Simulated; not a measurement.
# In2H6S2 at 2 levels of theory: results, times and hardware

In2H6S2 (SMILES [SH2+][InH2-][S+]=[InH2-]) has 10 atoms, and is taken here as neutral and with spin multiplicity 1. A run at the r²SCAN-D4/def2-SVP level (118 basis functions) finished in 1.8 s, on 2 threads of an Intel Xeon Platinum 8488C (Sapphire Rapids). Every run below took under ten seconds.

Neighbour distances: In–S 2.39 to 2.73 Å, In–H 1.70 to 1.73 Å, S–H 1.33 Å. Single points, computed with an electronic-structure code. Each run used 2 threads of an Intel Xeon Platinum 8488C (Sapphire Rapids).
- r²SCAN-D4 (def2-SVP, 118 functions; no search from other starts; core potential): 1.8 s; energy −1180.10696 hartree, HOMO–LUMO gap 4.06 eV
- HF (STO-3G, 78 functions): 1.1 s; energy −12155.65786 hartree

No ratio is drawn from the two times, since the runs differ in settings.

The r²SCAN-D4/def2-SVP run was launched with `dft run input.yaml --threads 2 --pin off --max-ram 5220MiB --events-out events.jsonl --progress --plain --runs-dir runs`.

Each time is the wall time of a single run on a shared host, where other jobs can slow it. The program was a development build of December 2026, and later builds may differ in speed. Unless noted, its times include a search for a lower state from other starts. The results hold for the settings shown, and need not be converged.
